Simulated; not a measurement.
# The cost of calculations on CH5AlBe

CH5AlBe (SMILES [BeH][CH2][AlH2]) has 8 atoms, and is taken here as neutral and with spin multiplicity 1. A run at the CCSD(T)/def2-TZVPP level (162 basis functions) needed 12 s, on 2 threads of an Intel Xeon Platinum 8259CL (Cascade Lake).

Neighbour distances include: Al–C 1.94 Å, Be–C 1.66 Å, Al–H 1.58 Å, C–H 1.10 Å. Single points, run with an electronic-structure code. Each one ran with 2 threads of an Intel Xeon Platinum 8259CL (Cascade Lake).

| Method | Basis | Energy (hartree) | Correlation energy (hartree) | HOMO–LUMO gap (eV) | Dipole (D) | Wall time | Notes |
| --- | --- | --- | --- | --- | --- | --- | --- |
| PBE0 | def2-TZVPD (147 functions) | −298.08635 | – | 6.54 | 1.09 | 2.4 s | also forces |
| CCSD(T) | def2-TZVPP (162 functions) | −297.72741 | −0.38830 | – | – | 12 s | 6 frozen orbitals |

No ratio is drawn from the two times, since the runs differ in settings.

Another geometry was used too. Neighbour distances include: Al–C 1.97 Å, Be–C 1.70 Å, Al–H 1.55 to 1.56 Å, C–H 1.10 Å. Single point, computed with an electronic-structure code. Settings: def2-SVP (66 functions); no search from other starts. r²SCAN-D4 took 0.93 s on 2 threads of an Intel Xeon Platinum 8259CL (Cascade Lake). Result: energy −298.06033 hartree.

The CCSD(T)/def2-TZVPP run was launched with `dft run input.yaml --threads 2 --pin off --max-ram 4350MiB --events-out events.jsonl --progress --plain --runs-dir runs`.

Times are wall-clock times, each measured once on a host shared with other jobs, which makes it rough. The program was a development build of December 2026, and later builds may differ in speed. Unless noted, its times include a search for a lower state from other starts. The results hold for the settings shown, and need not be converged.
